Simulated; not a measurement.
# Timings for W3Si: PBE, RPA@PBE and more

W3Si has 4 atoms, and is taken here as neutral and with spin multiplicity 3, which need not be its ground state. A run at the RPA@PBE/def2-TZVP level (157 basis functions) took 8.0 s, on 4 threads of an Arm Neoverse V2, building on an earlier run.

Neighbour distances: W–W 2.33 to 2.37 Å, W–Si 2.43 to 3.16 Å. Single points, computed with an electronic-structure code. Settings: def2-TZVP (157 functions); unrestricted; no search from other starts; core potential; started from an earlier run. Hardware for each run: 4 threads of an Arm Neoverse V2.

| Method | Energy (hartree) | Correlation energy (hartree) | Wall time | Notes |
| --- | --- | --- | --- | --- |
| LDA | −489.23068 | – | 5.5 s |  |
| PBE-D4 | −490.67091 | – | 4.9 s |  |
| r²SCAN-D4 | −490.72344 | – | 17 s |  |
| HF | −487.85758 | – | 8.0 s |  |
| HSE06-D4 | −490.47692 | – | 8.0 s |  |
| LC-ωPBE | −490.43800 | – | 20 s |  |
| PBE0-D4 | −490.48056 | – | 10 s |  |
| RPA@PBE | −489.55380 | −1.85895 | 8.0 s | 5 frozen orbitals |

No ratio to PBE-D4 is drawn for the higher levels, because of a start from an earlier run. ⟨S²⟩ of the unrestricted determinant reaches 5.26, against 2.00 for a pure spin state.

The RPA@PBE run was launched with `dft run in.yaml --threads 4 --pin off --events-out ev --progress --plain --max-ram 3916MiB`.

Each time is the wall time of a single run on a shared host, where other jobs can slow it. The times of the program are those of a development build of December 2026. Results belong to these settings; their convergence is not shown here.
